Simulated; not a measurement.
# Timings for C4H11B: B97M-V and r²SCAN

C4H11B (SMILES CBCCC) has 16 atoms, and is taken here as neutral and with spin multiplicity 3, which need not be its ground state. A run at the r²SCAN-D4/def2-SVP level (125 basis functions) finished in 5.7 s, on 2 threads of an Intel Xeon at 2.7 GHz. Every run below took under a minute.

Neighbour distances: C–C 1.52 to 1.53 Å, B–C 1.57 to 1.58 Å, C–H 1.09 to 1.10 Å, B–H 1.17 Å. Single point, run with an electronic-structure code. Settings: def2-SVP (125 functions); unrestricted; no search from other starts. r²SCAN-D4 took 5.7 s on 2 threads of an Intel Xeon at 2.7 GHz. Result: energy −183.44715 hartree.

Another geometry was used too. Neighbour distances: C–C 1.52 Å, B–C 1.56 Å, C–H 1.09 to 1.11 Å, B–H 1.21 Å. Single point with forces, computed with an electronic-structure code. Settings: cc-pVDZ (125 functions); unrestricted. B97M-V took 34 s on 4 threads of an Arm Neoverse V1. Result: energy −183.71725 hartree, dipole 2.06 D.

The r²SCAN-D4/def2-SVP run was launched with `dft run input.yaml --threads 2 --pin off --max-ram 4350MiB --events-out events.jsonl --progress --plain --runs-dir runs`.

Times are wall-clock times, each measured once on a host shared with other jobs, which makes it rough. The program was a development build of December 2026, and later builds may differ in speed. Unless noted, its times include a search for a lower state from other starts. Results belong to these settings; their convergence is not shown here.
